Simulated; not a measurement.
# Timings for Al2B5: PBE, PBE0 and more

Al2B5 has 7 atoms, and is taken here as neutral and with spin multiplicity 2. A run at the PBE0-D4/def2-TZVP level (229 basis functions) took 19 s, on 4 threads of an Arm Neoverse V1, building on an earlier run. Every run below took under a minute.

Neighbour distances: Al–B 2.08 to 2.20 Å, B–B 1.54 to 1.70 Å. Single points, computed with an electronic-structure code. Settings: def2-TZVP (229 functions); unrestricted; no search from other starts; started from an earlier run. Hardware for each run: 4 threads of an Arm Neoverse V1.
- PBE-D4 (also forces): 5.5 s; energy −608.50949 hartree
- r²SCAN-D4: 24 s; energy −608.82659 hartree
- HF: 13 s; energy −607.03627 hartree
- LC-ωPBE: 17 s; energy −608.60116 hartree
- PBE0-D4: 19 s; energy −608.55814 hartree

No ratio to PBE-D4 is drawn for r²SCAN-D4, LC-ωPBE or PBE0-D4, since the runs differ in settings. ⟨S²⟩ of the unrestricted determinant reaches 1.82, against 0.75 for a pure spin state.

The PBE0-D4 run was launched with `dft run in.yaml --threads 4 --pin off --events-out ev --progress --plain --max-ram 4787MiB`.

Each time is the wall time of a single run on a host shared with other jobs, which makes it rough. The program was a development build of December 2026, and later builds may differ in speed. The results hold for the settings shown, and need not be converged.
